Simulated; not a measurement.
# CH5BSi at 11 levels of theory: results, times and hardware

CH5BSi (SMILES B1C[SiH2]1) has 8 atoms, and is taken here as neutral and with spin multiplicity 1. A run at the CCSD(T)/def2-TZVPP level (174 basis functions) needed 19 s, on 2 threads of an Arm Neoverse V2.

Neighbour distances include: Si–C 2.03 Å, B–Si 1.90 Å, B–C 1.49 Å, Si–H 1.48 to 1.49 Å. Single points, computed with an electronic-structure code. Each one ran with 2 threads of an Arm Neoverse V2.

| Method | Basis | Energy (hartree) | Correlation energy (hartree) | HOMO–LUMO gap (eV) | Dipole (D) | Wall time | Notes |
| --- | --- | --- | --- | --- | --- | --- | --- |
| BLYP-D4 | def2-TZVPP (174 functions) | −355.37695 | – | 3.52 | – | 1.4 s |  |
| revPBE-D4 | def2-TZVPP (174 functions) | −355.34760 | – | 3.53 | – | 1.4 s |  |
| B97M-V | def2-TZVPP (174 functions) | −355.35046 | – | 3.95 | – | 6.5 s |  |
| r²SCAN-D4 | def2-TZVPP (174 functions) | −355.33845 | – | 3.92 | 0.92 | 3.2 s | also forces |
| HSE06-D4 | def2-TZVPP (174 functions) | −355.19013 | – | 4.66 | – | 1.9 s |  |
| PBE0-D4 | def2-TZVPP (174 functions) | −355.20172 | – | 5.43 | – | 1.9 s |  |
| r²SCAN0-D4 | def2-TZVPP (174 functions) | −355.32935 | – | 5.69 | – | 3.2 s |  |
| B2PLYP | def2-TZVPP (174 functions) | −355.21758 | – | – | – | 3.4 s | 7 frozen orbitals |
| MP2 | def2-QZVPP (334 functions) | −354.77666 | −0.42346 | – | – | 12 s | 7 frozen orbitals |
| RPA@PBE | def2-TZVPP (174 functions) | −355.03140 | −0.72414 | – | – | 2.8 s | 7 frozen orbitals |
| CCSD(T) | def2-TZVPP (174 functions) | −354.79707 | −0.45574 | – | – | 19 s | 7 frozen orbitals |

On like hardware and at like settings, B2PLYP/def2-TZVPP took about 2.3 times as long as BLYP-D4/def2-TZVPP, RPA@PBE/def2-TZVPP about 1.9 times and CCSD(T)/def2-TZVPP about 13 times. No ratio to BLYP-D4/def2-TZVPP is drawn for r²SCAN-D4/def2-TZVPP or MP2/def2-QZVPP, since the runs differ in settings.

The CCSD(T)/def2-TZVPP run was launched with `dft run in.yaml --threads 2 --pin off --events-out ev --progress --plain --max-ram 4352MiB`.

Each time is the wall time of a single run on a shared host, where other jobs can slow it. The program was a development build of December 2026, and later builds may differ in speed. Unless noted, its times include a search for a lower state from other starts. The results hold for the settings shown, and need not be converged.
